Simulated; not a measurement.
# SiC at 2 levels of theory: results, times and hardware

The system is a periodic cell of composition SiC. A run at the HSE06 level (96 atoms, 1×1×1 shifted k mesh) finished in 5.7 min, on 7 threads of an Arm Neoverse V2.

Cell: 96 atoms, space group P1, edges of 9.650, 11.143 and 10.076 Å, angles of 90°, 11.29 Å³ per atom. Single points with forces, populations and analysis of states, computed with an electronic-structure code. Settings: plane waves to 420 eV with PAW; a 1×1×1 shifted k mesh; no spin polarisation; symmetry off. Each run used 7 threads of an Arm Neoverse V2.

| Method | Gap (eV) | Largest force (eV/Å) | Wall time |
| --- | --- | --- | --- |
| PBE | 1.57 | 10.978 | 36 s |
| HSE06 | – | 11.342 | 5.7 min |

No cost ratio is given, because of possibly different loads on the hosts. At one k point in this cell, the results of HSE06 may be off. The forces show that the atoms are well away from equilibrium.

Each time is the wall time of a single run on a shared host, where other jobs can slow it. The program was a development build of December 2026, and later builds may differ in speed. Gaps are read on the k mesh, which can miss the band edges. The results hold for the settings shown, and need not be converged.
